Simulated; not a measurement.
# The cost of calculations on Be12Cr

The system is a periodic cell of composition Be12Cr. A relaxation of cell and atoms at the r²SCAN level (13 atoms, 8×8×10 k mesh) finished in 2.2 min, on 4 threads of an Intel Xeon 6975P-C (Granite Rapids). Every run below took under ten minutes.

Starting cell: 13 atoms, edges of 5.514, 5.514 and 4.125 Å, angles of 111.9°, 111.9° and 82°, 8.31 Å³ per atom. Relaxations of cell and atoms, computed with an electronic-structure code. Further output: populations. Settings: an 8×8×10 k mesh; spin-polarised.

| Method | Basis | Relaxed volume (Å³/atom) | Gap (eV) | Net moment (μB) | Wall time | Hardware | Notes |
| --- | --- | --- | --- | --- | --- | --- | --- |
| PBE | PAW, 420 eV | 8.20 | none | 1.39 | 5.7 min | 1 thread, Intel Xeon 6975P-C (Granite Rapids) | also fields on a grid |
| r²SCAN | PAW, 500 eV | 8.28 | none | 2.00 | 2.2 min | 4 threads, Intel Xeon 6975P-C (Granite Rapids) |  |

No cost ratio is given, since the runs differ in hardware and settings.

The r²SCAN run was launched with `dft run input.yaml --threads 4 --pin off --max-ram 10240MiB --backend cpu --events-out ev --progress --plain --runs-dir out`.

Each time is the wall time of a single run on a host shared with other jobs, which makes it rough. The times of the program are those of a development build of December 2026. With spin, its times can include a search for a lower state. Some runs may not have reached the lowest state. The results hold for the settings shown, and need not be converged.
